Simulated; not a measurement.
# The cost of calculations on GeSbH3F

GeSbH3F has 6 atoms, and is taken here with a charge of +1 and with spin multiplicity 1. A run at the r²SCAN-D4/def2-SVP level (87 basis functions) took 4.5 s, on 1 thread of an Intel Xeon at 2.5 GHz (Skylake/Cascade Lake). Every run below took under ten seconds.

Neighbour distances: Ge–Sb 2.90 Å, Ge–F 1.77 Å, Sb–H 1.73 Å. No bond of normal length joins GeSbHF, H and H, which come within 0.84 Å. Single points, run with an electronic-structure code. Hardware for each run: 1 thread of an Intel Xeon at 2.5 GHz (Skylake/Cascade Lake).
- r²SCAN-D4 (def2-SVP, 87 functions; no search from other starts; core potential): 4.5 s; energy −2418.26271 hartree, HOMO–LUMO gap 0.30 eV
- HF (STO-3G, 53 functions): 2.1 s; energy −8402.60646 hartree

No ratio is drawn from the two times, since the runs differ in settings.

The r²SCAN-D4/def2-SVP run was launched with `dft run input.yaml --threads 1 --pin off --max-ram 2610MiB --events-out events.jsonl --progress --plain --runs-dir runs`.

Times are wall-clock times, each measured once on a host shared with other jobs, which makes it rough. The times of the program are those of a development build of December 2026. Unless noted, its times include a search for a lower state from other starts. Results belong to these settings; their convergence is not shown here.
